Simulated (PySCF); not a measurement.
# C3H9CuN at 5 levels of theory: results, times and hardware

C3H9CuN has 14 atoms, and is taken here with a charge of +1 and with spin multiplicity 1. A run at the PBE0-D3(BJ)/def2-TZVP level (223 basis functions) needed 27 s in PySCF, on 1 thread of an Arm Neoverse N1. Every run below took under five minutes.

Neighbour distances: Cu–N 1.96 Å, C–N 1.48 Å, C–H 1.10 Å. Single points, computed with PySCF 2.14.0 (with in-house routines). Settings: def2-TZVP (223 functions); density fitting. Each run used 1 thread of an Arm Neoverse N1.

| Method | Energy (hartree) | HOMO–LUMO gap (eV) | Wall time |
| --- | --- | --- | --- |
| BLYP-D3(BJ) | −1814.86167 | 2.26 | 57 s |
| M06-L | −1814.75209 | 3.14 | 89 s |
| BHandHLYP | −1814.66651 | 7.13 | 26 s |
| CAM-B3LYP-D3(BJ) | −1814.85051 | 7.24 | 29 s |
| PBE0-D3(BJ) | −1814.38733 | 4.90 | 27 s |

At the same numerical settings on the same kind of machine, PBE0-D3(BJ) took about 0.47 times as long as BLYP-D3(BJ). A ratio under one can come from fewer iterations or a quieter host. No ratio to BLYP-D3(BJ) is drawn for M06-L, since the runs differ in settings.

Times are wall-clock times, each measured once on a shared host, where other jobs can slow it. Results belong to these settings; their convergence is not shown here.
